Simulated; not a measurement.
# Timings for C5H2FNSe: HF and r²SCAN

C5H2FNSe (SMILES C#Cc1nc(F)c[se]1) has 10 atoms, and is taken here as neutral and with spin multiplicity 1. A run at the r²SCAN-D4/def2-SVP level (140 basis functions) took 2.0 s, on 4 threads of an Arm Neoverse V1.

Neighbour distances include: C–Se 1.85 to 1.92 Å, C–F 1.33 Å, C–N 1.29 to 1.34 Å, C–C 1.20 to 1.40 Å. Single points, run with an electronic-structure code. Hardware for each run: 4 threads of an Arm Neoverse V1.
- r²SCAN-D4 (def2-SVP, 140 functions; no search from other starts): 2.0 s; energy −2747.05291 hartree
- HF (STO-3G, 55 functions): 0.28 s; energy −2713.39603 hartree

No cost ratio is given, since the runs differ in settings.

The r²SCAN-D4/def2-SVP run was launched with `dft run input.yaml --threads 4 --pin off --max-ram 7830MiB --events-out events.jsonl --progress --plain --runs-dir runs`.

Each time is the wall time of a single run on a shared host, where other jobs can slow it. The program was a development build of December 2026, and later builds may differ in speed. Unless noted, its times include a search for a lower state from other starts. The results hold for the settings shown, and need not be converged.
